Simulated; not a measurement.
# Sn2Se3: results and run times by method

Sn2Se3 has 5 atoms, and is taken here with a charge of −1 and with spin multiplicity 2. A run at the RPA@PBE/def2-TZVPD level (283 basis functions) needed 29 s, on 4 threads of an Arm Neoverse V1, building on an earlier run. Every run below took under a minute.

Neighbour distances: Sn–Se 2.51 to 2.65 Å, Se–Se 2.97 Å. Single points, computed with an electronic-structure code. Settings: unrestricted; no search from other starts. Hardware for each run: 4 threads of an Arm Neoverse V1.

| Method | Basis | Energy (hartree) | Correlation energy (hartree) | Wall time | Notes |
| --- | --- | --- | --- | --- | --- |
| BLYP-D4 | def2-TZVPD (283 functions) | −7633.58282 | – | 14 s | core potential; started from an earlier run |
| PBE-D4 | def2-TZVPD (283 functions) | −7632.47583 | – | 13 s | core potential; started from an earlier run; also forces |
| r²SCAN-D4 | def2-TZVPD (283 functions) | −7633.66634 | – | 25 s | core potential; started from an earlier run |
| HF | STO-3G (108 functions) | −19047.32731 | – | 7.0 s |  |
| PBE0-D4 | def2-TZVPD (283 functions) | −7632.70225 | – | 26 s | core potential; started from an earlier run |
| B2PLYP | def2-TZVPD (283 functions) | −7631.98263 | – | 39 s | 35 frozen orbitals; core potential; started from an earlier run |
| MP2 | def2-TZVPD (283 functions) | −7627.89166 | −1.42723 | 38 s | 35 frozen orbitals; core potential; started from an earlier run |
| RPA@PBE | def2-TZVPD (283 functions) | −7628.39535 | −2.03132 | 29 s | 35 frozen orbitals; core potential; started from an earlier run |

No ratio to PBE-D4/def2-TZVPD is drawn for the higher levels, since the runs differ in settings. The highest filled level lies above zero in at least one run, where the extra charge is then held only by the finite basis.

The RPA@PBE/def2-TZVPD run was launched with `dft run in.yaml --threads 4 --pin off --events-out ev --progress --plain --max-ram 4787MiB`.

Each time is the wall time of a single run on a host shared with other jobs, which makes it rough. The program was a development build of December 2026, and later builds may differ in speed. The results hold for the settings shown, and need not be converged.
